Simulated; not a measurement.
# Timings for SnGeNH: r²SCAN, CCSD(T) and more

SnGeNH (SMILES [NH]1[Ge]#[Sn]1) has 4 atoms, and is taken here as neutral and with spin multiplicity 3, which need not be its ground state. A run at the CCSD(T)/def2-TZVPP level (143 basis functions) finished in 6.4 min, on 1 thread of an Arm Neoverse V1. Every run below took under ten minutes.

Neighbour distances: Sn–Ge 2.70 Å, Sn–N 2.32 Å, Ge–N 1.72 Å, N–H 1.00 Å. Single points, run with an electronic-structure code. Settings: unrestricted. Hardware for each run: 1 thread of an Arm Neoverse V1.

| Method | Basis | Energy (hartree) | Wall time | Notes |
| --- | --- | --- | --- | --- |
| r²SCAN-D4 | def2-SVP (77 functions) | −2346.36894 | 5.7 s | no search from other starts; core potential |
| HF | STO-3G (51 functions) | −8069.29255 | 6.6 s |  |

No ratio is drawn from the two times, since the runs differ in settings. ⟨S²⟩ of the unrestricted determinant reaches 2.40, against 2.00 for a pure spin state.

Another geometry was used too. Neighbour distances: Sn–Ge 3.11 Å, Sn–N 2.24 Å, Ge–N 1.76 Å, N–H 1.02 Å. Single point, computed with an electronic-structure code. Settings: def2-TZVPP (143 functions); unrestricted; core potential. CCSD(T) (14 frozen orbitals) took 6.4 min on 1 thread of an Arm Neoverse V1. Result: energy −2344.50365 hartree, correlation energy −0.74414 hartree.

Another geometry was used too. Neighbour distances: Sn–Ge 2.76 Å, Sn–N 2.10 Å, Ge–N 1.84 Å, N–H 1.02 Å. Single point, computed with an electronic-structure code. Settings: def2-TZVPD (156 functions); unrestricted; core potential. PBE0 took 18 s on 1 thread of an Arm Neoverse V1. Result: energy −2346.33573 hartree.

The CCSD(T)/def2-TZVPP run was launched with `dft run input.yaml --threads 1 --pin off --max-ram 2610MiB --events-out events.jsonl --progress --plain --runs-dir runs`.

Times are wall-clock times, each measured once on a shared host, where other jobs can slow it. The times of the program are those of a development build of December 2026. Unless noted, its times include a search for a lower state from other starts. The results hold for the settings shown, and need not be converged.
